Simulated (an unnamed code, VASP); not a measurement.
What PBE and G₀W₀@PBE cost for LiCl

The system is a crystal of composition LiCl. A run at the G₀W₀@PBE level (2 atoms, 6×6×6 k mesh) needed 22 s in the unnamed code, on one NVIDIA H100 GPU and 2 threads of an AMD EPYC 7R13 (Zen 3).

Cell: 2 atoms, space group Fm-3m, edges of 3.615 Å, angles of 60°, 16.70 Å³ per atom. Single points, computed with the unnamed code. Settings: no spin polarisation.

Method     Basis                                k mesh  Gap (eV)  Pressure (GPa)  Correlation energy (eV/atom)  Wall time  Hardware                                            Notes
PBE        PAW, 420 eV                          6×6×6   6.39      0.8             –                             0.40 s     4 threads, Arm Neoverse N1                          also forces and stress
PBEsol     PAW, 420 eV                          6×6×6   6.18      −0.9            –                             0.39 s     4 threads, Arm Neoverse V1                          also forces, stress and fields on a grid
r²SCAN     PAW, 500 eV                          6×6×6   7.29      0.0             –                             1.1 s      4 threads, Arm Neoverse N1                          also forces, stress and fields on a grid
HF         PAW, 420 eV                          6×6×6   15.32     3.1             –                             19 s       2 threads, Intel Xeon 6975P-C (Granite Rapids)      also forces, stress, bands on a path and fields on a grid
HSE06      PAW, 420 eV                          6×6×6   7.79      0.1             –                             11 s       4 threads, Arm Neoverse V1                          also forces, stress and bands on a path
LC-ωPBE    PAW, 420 eV                          6×6×6   13.23     −0.6            –                             7.1 s      4 threads, Arm Neoverse V1                          also forces, stress and fields on a grid
PBE0       PAW, 420 eV                          6×6×6   8.51      0.0             –                             11 s       4 threads, Arm Neoverse V1                          also forces, stress and bands on a path
RPA@PBE    norm-conserving potentials, 1034 eV  6×6×6   –         –               −7.255                        15 min     1 × NVIDIA H100 + 2 threads, AMD EPYC 7R13 (Zen 3)  response to 480 eV, extrapolated
G₀W₀@LDA   PAW, 420 eV                          4×4×4   8.68      –               –                             2.7 s      4 threads, Arm Neoverse V2                          125 empty bands; screening to 140 eV; contour deformation
G₀W₀@PBE   PAW, 420 eV                          6×6×6   9.00      –               –                             22 s       1 × NVIDIA H100 + 2 threads, AMD EPYC 7R13 (Zen 3)  454 empty bands; screening to 300 eV; contour deformation
G₀W₀@PBE0  PAW, 420 eV                          6×6×6   9.79      –               –                             12 s       1 × NVIDIA H100 + 2 threads, AMD EPYC 7R13 (Zen 3)  247 empty bands; screening to 220 eV; contour deformation

No ratio to PBE is drawn for the higher levels, since the runs differ in hardware or settings. The gap is 1.40 eV wider with HSE06 than with PBE. The 8.68 eV of G₀W₀@LDA is a quasiparticle gap; its starting point has 6.04 eV.

Starting cell: 2 atoms, space group Fm-3m, edges of 3.627 Å, angles of 60°, 16.87 Å³ per atom. Relaxations of cell and atoms, computed with VASP 6.6.1. Settings: plane waves to 600 eV with PAW (Cl, Li_sv); no spin polarisation.

Method  k mesh    Relaxed volume (Å³/atom)  Gap (eV)
PBE     10×10×10  17.02                     6.29
r²SCAN  10×10×10  16.42                     7.48
HF      5×5×5     18.07                     14.73
B3LYP   5×5×5     17.29                     8.03

The cell relaxes to 16.42 Å³ per atom with r²SCAN, against 17.02 with PBE.

The cell is the same as at the start just above. Single points, run with VASP 6.6.1. Settings: no spin polarisation.

Method    Basis                       k mesh  Gap (eV)  Notes
revPBE    PAW (Cl, Li_sv), 520 eV     9×9×9   6.54
QSGW@PBE  PAW (Cl_GW, Li_GW), 300 eV  4×4×4   10.36     220 bands; screening to 200 eV; 5 iterations; PRECFOCK = Fast
evGW@PBE  PAW (Cl_GW, Li_GW), 300 eV  4×4×4   10.11     220 bands; screening to 200 eV; 4 iterations; PRECFOCK = Fast

The 10.36 eV of QSGW@PBE is a quasiparticle gap; its starting point has 6.32 eV.

Each step of the evGW@PBE run was launched with:
    mpirun -np 4 vasp_std > vasp.out

Each time is the wall time of a single run on a shared host, where other jobs can slow it. Other jobs may have used the GPU too. The unnamed code was a development build of December 2026, and later builds may differ in speed. Gaps are read on the k mesh, which can miss the band edges. Results belong to these settings; their convergence is not shown here.
